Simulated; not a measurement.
# Si3H3O: results and run times by method

Si3H3O (SMILES O1[Si]=[SiH][SiH2]1) has 7 atoms, and is taken here as neutral and with spin multiplicity 2. A run at the CCSD(T)/def2-SVP level (83 basis functions) finished in 9.9 s, on 2 threads of an AMD EPYC 7R43 (Zen 3). Every run below took under a minute.

Neighbour distances: Si–Si 2.35 to 2.46 Å, Si–O 1.69 to 1.72 Å, Si–H 1.49 to 1.50 Å. Single points, run with an electronic-structure code. Settings: unrestricted. Each one ran with 2 threads of an AMD EPYC 7R43 (Zen 3).

| Method | Basis | Energy (hartree) | Correlation energy (hartree) | Dipole (D) | Wall time | Notes |
| --- | --- | --- | --- | --- | --- | --- |
| PBE0 | def2-TZVPD (196 functions) | −945.10718 | – | 0.90 | 15 s | also forces |
| MP2 | def2-TZVPP (199 functions) | −944.00265 | −0.53741 | – | 14 s | 16 frozen orbitals |
| CCSD(T) | def2-SVP (83 functions) | −943.54903 | −0.49307 | – | 9.9 s | 16 frozen orbitals |

No ratio to PBE0/def2-TZVPD is drawn for MP2/def2-TZVPP or CCSD(T)/def2-SVP, since the runs differ in settings. ⟨S²⟩ of the unrestricted determinant reaches 1.04, against 0.75 for a pure spin state.

Another geometry was used too. Neighbour distances: Si–Si 2.31 Å, Si–O 1.66 to 1.68 Å, Si–H 1.47 to 1.50 Å. Single point, computed with an electronic-structure code. Settings: def2-SVP (83 functions); unrestricted; no search from other starts. r²SCAN-D4 took 3.6 s on 2 threads of an AMD EPYC 7R43 (Zen 3). Result: energy −945.02613 hartree.

The CCSD(T)/def2-SVP run was launched with `dft run input.yaml --threads 2 --pin off --max-ram 4350MiB --events-out events.jsonl --progress --plain --runs-dir runs`.

Each time is the wall time of a single run on a host shared with other jobs, which makes it rough. The times of the program are those of a development build of December 2026. Unless noted, its times include a search for a lower state from other starts. The results hold for the settings shown, and need not be converged.
